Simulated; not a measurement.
AlBH3O at 6 levels of theory: results, times and hardware

AlBH3O has 6 atoms, and is taken here as neutral and with spin multiplicity 2. A run at the CCSD(T)/def2-TZVPP level (146 basis functions) finished in 43 s, on 2 threads of an Arm Neoverse V2. Every run below took under a minute.

Neighbour distances: Al–O 1.68 Å, Al–B 2.00 Å, O–H 0.95 Å, B–H 1.19 Å. Single points, run with an electronic-structure code. Settings: def2-TZVPP (146 functions); unrestricted. Hardware for each run: 2 threads of an Arm Neoverse V2.

Method     Energy (hartree)  Correlation energy (hartree)  Wall time  Notes
PBE-D4     −344.07491        –                             2.1 s
r²SCAN-D4  −344.25265        –                             5.5 s
B3LYP-D4   −344.36920        –                             2.7 s
PBE0-D4    −344.10175        –                             2.8 s
ωB97M-V    −344.27196        –                             10 s
CCSD(T)    −343.69280        −0.45076                      43 s       7 frozen orbitals

No ratio to PBE-D4 is drawn for the higher levels, because of different settings or searches for a lower state.

The CCSD(T) run was launched with:
    dft run in.yaml --threads 2 --pin off --events-out ev --progress --plain --max-ram 4352MiB

Each time is the wall time of a single run on a host shared with other jobs, which makes it rough. The program was a development build of December 2026, and later builds may differ in speed. Unless noted, its times include a search for a lower state from other starts. Results belong to these settings; their convergence is not shown here.
